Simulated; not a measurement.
# C2HBF2 at 11 levels of theory: results, times and hardware

C2HBF2 has 6 atoms, and is taken here with a charge of +1 and with spin multiplicity 2. A run at the CCSD(T)/def2-SVP level (75 basis functions) needed 21 s, on 1 thread of an AMD EPYC 7R43 (Zen 3).

Neighbour distances: B–F 1.29 Å, C–C 1.26 Å, B–C 1.60 Å, C–H 1.09 Å. Single points, run with an electronic-structure code. Settings: def2-SVP (75 functions); unrestricted. Each run used 1 thread of an AMD EPYC 7R43 (Zen 3).

| Method | Energy (hartree) | Correlation energy (hartree) | Wall time | Notes |
| --- | --- | --- | --- | --- |
| PBE | −300.44363 | – | 5.4 s |  |
| SVWN5 | −298.51452 | – | 2.5 s |  |
| r²SCAN | −300.62042 | – | 13 s |  |
| HF | −299.34883 | – | 5.4 s |  |
| B3LYP | −300.77317 | – | 6.3 s |  |
| PBE0-D4 | −300.44971 | – | 5.1 s |  |
| ωB97M-V | −300.68397 | – | 21 s |  |
| B2PLYP | −300.51846 | – | 6.3 s | 5 frozen orbitals |
| MP2 | −299.98977 | −0.64094 | 4.8 s | 5 frozen orbitals |
| RPA@PBE | −300.29759 | −1.01138 | 11 s | 5 frozen orbitals |
| CCSD(T) | −300.03663 | −0.68780 | 21 s | 5 frozen orbitals |

No ratio to PBE is drawn for the higher levels, because of different settings or searches for a lower state. MP2 gives 93 % of the correlation energy of CCSD(T).

The CCSD(T) run was launched with `dft run run.yaml --threads 1 --pin off --max-ram 3480MiB --events-out events.jsonl --progress --plain --runs-dir runs`.

Each time is the wall time of a single run on a host shared with other jobs, which makes it rough. The times of the program are those of a development build of December 2026. Unless noted, its times include a search for a lower state from other starts. The results hold for the settings shown, and need not be converged.
